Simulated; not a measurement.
# Timings for CH6BNSe: r²SCAN and PBE0

CH6BNSe (SMILES CB(N)[SeH]) has 10 atoms, and is taken here as neutral and with spin multiplicity 3, which need not be its ground state. A run at the PBE0/def2-TZVPD level (222 basis functions) finished in 26 s, on 2 threads of an Arm Neoverse V1.

Neighbour distances include: B–Se 1.97 Å, B–N 1.40 Å, B–C 1.58 Å, Se–H 1.47 Å. Single point, run with an electronic-structure code. Settings: def2-TZVPD (222 functions); unrestricted. PBE0 took 26 s on 2 threads of an Arm Neoverse V1. Result: energy −2522.38797 hartree.

Another geometry was used too. Neighbour distances include: B–Se 1.96 Å, B–N 1.38 Å, B–C 1.58 Å, Se–H 1.44 Å. Single point, computed with an electronic-structure code. Settings: def2-SVP (104 functions); unrestricted; no search from other starts. r²SCAN-D4 took 5.1 s on 2 threads of an Arm Neoverse V1. Result: energy −2522.29670 hartree.

The PBE0/def2-TZVPD run was launched with `dft run input.yaml --threads 2 --pin off --max-ram 4350MiB --events-out events.jsonl --progress --plain --runs-dir runs`.

Times are wall-clock times, each measured once on a host shared with other jobs, which makes it rough. The times of the program are those of a development build of December 2026. Unless noted, its times include a search for a lower state from other starts. Results belong to these settings; their convergence is not shown here.
